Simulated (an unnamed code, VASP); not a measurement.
What PBE and HSE06 cost for PtTe

The system is a crystal of composition PtTe. A run at the HSE06 level (4 atoms, 6×6×4 k mesh) needed 1.8 min in the unnamed code, on one NVIDIA H100 GPU and 2 threads of an AMD EPYC 7R13 (Zen 3).

Cell: 4 atoms, space group P6_3/mmc, edges of 4.263, 4.263 and 5.662 Å, angles of 90°, 90° and 120°, 22.28 Å³ per atom. Single points with forces and stress, run with the unnamed code. Settings: no spin polarisation.

Method  Basis        k mesh  Gap (eV)  Pressure (GPa)  Wall time  Hardware                                            Notes
PBE     PAW, 420 eV  7×7×5   none      0.3             4.5 s      2 threads, Intel Xeon at 2.7 GHz
r²SCAN  PAW, 500 eV  7×7×5   none      −2.0            20 s       2 threads, Arm Neoverse V1                          also bands on a path
HSE06   PAW, 420 eV  6×6×4   none      −4.2            1.8 min    1 × NVIDIA H100 + 2 threads, AMD EPYC 7R13 (Zen 3)  also bands on a path
PBE0    PAW, 420 eV  6×6×4   none      −4.3            31 s       1 × NVIDIA H100 + 2 threads, AMD EPYC 7R13 (Zen 3)  also fields on a grid

No ratio to PBE is drawn for r²SCAN, HSE06 or PBE0, since the runs differ in hardware and settings.

The starting cell is the same as above. Relaxations of cell and atoms, computed with VASP 6.6.1. Settings: a 7×7×5 k mesh; no spin polarisation.

Method  Basis                 Relaxed volume (Å³/atom)  Gap (eV)  Hardware
PBEsol  PAW (Pt, Te), 500 eV  21.40                     none      1 MPI rank, AMD EPYC (Zen 5)
r²SCAN  PAW (Pt, Te), 600 eV  21.91                     none      1 MPI rank, Intel Xeon Platinum 8259CL (Cascade Lake)

The starting cell is the same as at the start above. Relaxations of cell and atoms, run with the unnamed code. Settings: no spin polarisation.

Method  Basis              k mesh  Relaxed volume (Å³/atom)  Gap (eV)  Wall time  Hardware                                            Notes
PBEsol  all-electron LAPW  7×7×5   21.42                     none      89 s       2 threads, Arm Neoverse V1
PBE0    PAW, 420 eV        4×4×4   21.55                     none      59 s       1 × NVIDIA H100 + 2 threads, AMD EPYC 7R13 (Zen 3)  also fields on a grid

No cost ratio is given, since the runs differ in hardware and settings.

The r²SCAN (VASP) run was launched with:
    mpirun -np 1 vasp_std > vasp.out

Times are wall-clock times, each measured once on a shared host, where other jobs can slow it. Other jobs may have used the GPU too. The times of the unnamed code are those of a development build of December 2026. The results hold for the settings shown, and need not be converged.
